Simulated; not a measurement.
# What PBE and r²SCAN cost for YbPdSn2

The system is a crystal of composition YbPdSn2. A relaxation of cell and atoms at the r²SCAN level (8 atoms, 8×8×4 k mesh) needed 3.2 min, on 8 threads of an Arm Neoverse V2. Every run below took under five minutes.

Starting cell: 8 atoms, space group Cmcm, edges of 5.988, 5.988 and 7.409 Å, angles of 90°, 90° and 136.5°, 22.86 Å³ per atom. Relaxations of cell and atoms, run with an electronic-structure code. Settings: an 8×8×4 k mesh; no spin polarisation.

| Method | Basis | Relaxed volume (Å³/atom) | Gap (eV) | Wall time | Hardware | Notes |
| --- | --- | --- | --- | --- | --- | --- |
| PBE | PAW, 420 eV | 23.33 | none | 76 s | 8 threads, Arm Neoverse V1 |  |
| PBEsol | PAW, 420 eV | 22.04 | none | 73 s | 8 threads, Arm Neoverse V2 | also fields on a grid |
| r²SCAN | PAW, 500 eV | 22.66 | none | 3.2 min | 8 threads, Arm Neoverse V2 |  |

No ratio to PBE is drawn for r²SCAN, since the runs differ in hardware and settings.

The r²SCAN run was launched with `dft run input.yaml --threads 8 --pin off --max-ram 14336MiB --backend cpu --events-out ev --progress --plain --runs-dir out`.

Each time is the wall time of a single run on a host shared with other jobs, which makes it rough. The program was a development build of December 2026, and later builds may differ in speed. Results belong to these settings; their convergence is not shown here.
